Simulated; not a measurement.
# How long does CCSD(T) take for C6H10B2?

C6H10B2 (SMILES CB1C=CB(C)C=C1) has 18 atoms, and is taken here as neutral and with spin multiplicity 1. A run at the CCSD(T)/def2-SVP level (162 basis functions) needed 50 s, on 4 threads of an Arm Neoverse V2. Every run below took under a minute.

Neighbour distances: C–C 1.35 Å, B–C 1.56 to 1.57 Å, C–H 1.10 to 1.11 Å. Single points, computed with an electronic-structure code. Each run used 4 threads of an Arm Neoverse V2.
- MP2 (def2-TZVPP, 388 functions; 8 frozen orbitals): 12 s; energy −283.65872 hartree, correlation energy −1.16000 hartree
- CCSD(T) (def2-SVP, 162 functions; 8 frozen orbitals): 50 s; energy −283.26947 hartree, correlation energy −1.07394 hartree

No cost ratio is given, since the runs differ in settings.

Another geometry was used too. Neighbour distances: C–C 1.34 Å, B–C 1.56 to 1.57 Å, C–H 1.09 Å. Single point, computed with an electronic-structure code. Settings: def2-SVP (162 functions); no search from other starts. r²SCAN-D4 took 2.4 s on 4 threads of an Arm Neoverse V2. Result: energy −283.95354 hartree.

The CCSD(T)/def2-SVP run was launched with `dft run input.yaml --threads 4 --pin off --max-ram 7830MiB --events-out events.jsonl --progress --plain --runs-dir runs`.

Times are wall-clock times, each measured once on a host shared with other jobs, which makes it rough. The program was a development build of December 2026, and later builds may differ in speed. Unless noted, its times include a search for a lower state from other starts. Results belong to these settings; their convergence is not shown here.
